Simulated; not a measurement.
# How long does CCSD(T) take for GeSiH6O3?

GeSiH6O3 (SMILES O[SiH](O)[O][GeH3]) has 11 atoms, and is taken here as neutral and with spin multiplicity 1. A run at the CCSD(T)/def2-TZVPP level (267 basis functions) needed 9.0 s, on one NVIDIA H100 GPU and 2 threads of an AMD EPYC 7R13 (Zen 3). Every run below took under a minute.

Neighbour distances include: Ge–O 1.78 Å, Si–O 1.63 to 1.64 Å, Ge–H 1.53 to 1.54 Å, Si–H 1.48 Å. Single points, computed with an electronic-structure code.

| Method | Basis | Energy (hartree) | Correlation energy (hartree) | HOMO–LUMO gap (eV) | Dipole (D) | Wall time | Hardware | Notes |
| --- | --- | --- | --- | --- | --- | --- | --- | --- |
| PBE-D4 | def2-TZVPP (267 functions) | −2595.35420 | – | 6.48 | 2.00 | 3.9 s | 2 threads, AMD EPYC 7R13 (Zen 3) | also forces |
| r²SCAN-D4 | def2-TZVPP (267 functions) | −2595.92355 | – | 7.22 | 2.06 | 7.5 s | 2 threads, AMD EPYC 7R13 (Zen 3) | also forces |
| B3LYP-D4 | def2-TZVPP (267 functions) | −2596.15027 | – | 8.38 | 2.08 | 9.0 s | 2 threads, AMD EPYC 7R13 (Zen 3) | also forces |
| PBE0-D4 | def2-TZVPP (267 functions) | −2595.44148 | – | 8.86 | – | 6.0 s | 2 threads, AMD EPYC 7R13 (Zen 3) |  |
| ωB97M-V | def2-TZVPP (267 functions) | −2595.85759 | – | 12.91 | 2.13 | 19 s | 2 threads, AMD EPYC 7R13 (Zen 3) | also forces |
| B2PLYP | def2-TZVPP (267 functions) | −2595.43573 | – | – | – | 11 s | 2 threads, AMD EPYC 7R13 (Zen 3) | 17 frozen orbitals |
| MP2 | def2-QZVPP (510 functions) | −2594.17985 | −1.42669 | – | – | 6.0 s | 1 × NVIDIA H100 + 2 threads, AMD EPYC 7R13 (Zen 3) | 17 frozen orbitals |
| CCSD(T) | def2-TZVPP (267 functions) | −2593.84662 | −1.15725 | – | – | 9.0 s | 1 × NVIDIA H100 + 2 threads, AMD EPYC 7R13 (Zen 3) | 17 frozen orbitals |

At the same numerical settings on the same kind of machine, r²SCAN-D4/def2-TZVPP took about 1.9 times as long as PBE-D4/def2-TZVPP, and ωB97M-V/def2-TZVPP about 4.7 times. No ratio to PBE-D4/def2-TZVPP is drawn for some of the others, since the runs differ in hardware or settings.

Neighbour distances at the start include: Ge–O 1.80 Å, Si–O 1.67 Å, Ge–H 1.55 Å, Si–H 1.49 Å. Geometry optimisation, computed with an electronic-structure code. Settings: def2-TZVP (214 functions). PBE0-D4 took 57 s on one NVIDIA H100 GPU and 2 threads of an AMD EPYC 7R13 (Zen 3). Result: energy −2595.43742 hartree, dipole 2.13 D.

The CCSD(T)/def2-TZVPP run was launched with `dft run in.yaml --threads 2 --pin off --events-out ev --progress --plain --max-ram 32768MiB --backend cuda --devices 0, --max-vram 18GiB`.

Each time is the wall time of a single run on a shared host, where other jobs can slow it. Other jobs may have used the GPU too. The program was a development build of December 2026, and later builds may differ in speed. Unless noted, its times include a search for a lower state from other starts. The results hold for the settings shown, and need not be converged.
